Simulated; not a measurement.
# What HF and r²SCAN cost for ZnPHSeS

ZnPHSeS has 5 atoms, and is taken here as neutral and with spin multiplicity 1. A run at the r²SCAN-D4/def2-SVP level (104 basis functions) needed 2.4 s, on 2 threads of an Arm Neoverse V1. Every run below took under ten seconds.

Neighbour distances: Zn–Se 2.65 Å, P–Se 2.11 Å, P–S 2.12 Å, S–H 1.33 Å. Single points, computed with an electronic-structure code. Each one ran with 2 threads of an Arm Neoverse V1.

| Method | Basis | Energy (hartree) | Wall time | Notes |
| --- | --- | --- | --- | --- |
| r²SCAN-D4 | def2-SVP (104 functions) | −4920.26118 | 2.4 s | no search from other starts |
| HF | STO-3G (55 functions) | −4861.41069 | 6.0 s |  |

No cost ratio is given, since the runs differ in settings.

The r²SCAN-D4/def2-SVP run was launched with `dft run input.yaml --threads 2 --pin off --max-ram 4350MiB --events-out events.jsonl --progress --plain --runs-dir runs`.

Times are wall-clock times, each measured once on a host shared with other jobs, which makes it rough. The times of the program are those of a development build of December 2026. Unless noted, its times include a search for a lower state from other starts. Results belong to these settings; their convergence is not shown here.
